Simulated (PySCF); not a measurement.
# The cost of calculations on C5H3BF2

C5H3BF2 (SMILES C#CC1C=C1B(F)F) has 11 atoms, and is taken here as neutral and with spin multiplicity 1. An NMR calculation at the PBE0/pcSseg-1 level (151 basis functions) needed 30 s in PySCF, on 1 thread of an Arm Neoverse N1. Every run below took under a minute.

Neighbour distances: B–F 1.32 Å, C–C 1.20 to 1.53 Å, B–C 1.52 Å, C–H 1.05 to 1.09 Å. NMR calculation with field gradients, run with PySCF 2.14.0 (with in-house routines). Settings: pcSseg-1 (151 functions); density fitting. PBE0 took 30 s on 1 thread of an Arm Neoverse N1. Result: mean C shielding 98.4 ppm, mean H shielding 27.70 ppm, HOMO–LUMO gap 5.47 eV.

Neighbour distances: B–F 1.32 Å, C–C 1.20 to 1.53 Å, B–C 1.52 Å, C–H 1.05 to 1.09 Å. NMR calculation with field gradients, run with PySCF 2.14.0 (with in-house routines). Settings: pcSseg-1 (151 functions); density fitting; continuum solvent, tetrahydrofuran. KT2 took 18 s on 1 thread of an Intel Xeon 6975P-C (Granite Rapids). Result: mean C shielding 104.3 ppm, mean H shielding 27.34 ppm, HOMO–LUMO gap 3.53 eV.

Each time is the wall time of a single run on a shared host, where other jobs can slow it. Results belong to these settings; their convergence is not shown here.
